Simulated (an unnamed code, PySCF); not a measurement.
# The cost of calculations on Sn2Cl4

Sn2Cl4 has 6 atoms, and is taken here as neutral and with spin multiplicity 1. A run at the PBE0-D3(BJ)/ma-def2-SVP level (148 basis functions) took 8.3 s in PySCF, on 1 thread of an Intel Xeon Platinum 8375C (Ice Lake).

Neighbour distances: Sn–Sn 3.47 Å, Sn–Cl 2.36 to 2.72 Å. Single point, run with PySCF 2.14.0 (with in-house routines). Settings: ma-def2-SVP (148 functions); density fitting; core potential. PBE0-D3(BJ) took 8.3 s on 1 thread of an Intel Xeon Platinum 8375C (Ice Lake). Result: energy −2268.49066 hartree, HOMO–LUMO gap 3.50 eV, dipole 7.08 D.

Neighbour distances at the start: Sn–Sn 3.34 Å, Sn–Cl 2.43 to 2.86 Å. Geometry optimisation, run with the unnamed code. Settings: def2-SVP (124 functions); no search from other starts; core potential; PBE-D4. Result: energy −2268.34541 hartree, HOMO–LUMO gap 3.66 eV, dipole 2.37 D.

Each time is the wall time of a single run on a shared host, where other jobs can slow it. Results belong to these settings; their convergence is not shown here.
